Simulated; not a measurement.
# What r²SCAN and CCSD(T) cost for C4H3ClO2

C4H3ClO2 (SMILES Oc1cc(Cl)co1) has 10 atoms, and is taken here as neutral and with spin multiplicity 1. A run at the CCSD(T)/def2-SVP level (117 basis functions) took 24 s, on 2 threads of an Arm Neoverse V2.

Neighbour distances include: C–Cl 1.72 Å, C–O 1.34 to 1.38 Å, C–C 1.37 to 1.44 Å, O–H 0.98 Å. Single points, computed with an electronic-structure code. Each run used 2 threads of an Arm Neoverse V2.

| Method | Basis | Energy (hartree) | Correlation energy (hartree) | Wall time | Notes |
| --- | --- | --- | --- | --- | --- |
| MP2 | def2-TZVPP (270 functions) | −763.81237 | −1.28211 | 12 s | 11 frozen orbitals |
| CCSD(T) | def2-SVP (117 functions) | −763.10491 | −1.08736 | 24 s | 11 frozen orbitals |

No cost ratio is given, since the runs differ in settings.

Another geometry was used too. Neighbour distances include: C–Cl 1.70 Å, C–O 1.34 to 1.36 Å, C–C 1.36 to 1.42 Å, O–H 0.97 Å. Single point, run with an electronic-structure code. Settings: def2-SVP (117 functions); no search from other starts. r²SCAN-D4 took 2.5 s on 2 threads of an Arm Neoverse V2. Result: energy −764.28405 hartree, HOMO–LUMO gap 4.95 eV.

The CCSD(T)/def2-SVP run was launched with `dft run input.yaml --threads 2 --pin off --max-ram 5220MiB --events-out events.jsonl --progress --plain --runs-dir runs`.

Times are wall-clock times, each measured once on a host shared with other jobs, which makes it rough. The program was a development build of December 2026, and later builds may differ in speed. Unless noted, its times include a search for a lower state from other starts. Results belong to these settings; their convergence is not shown here.
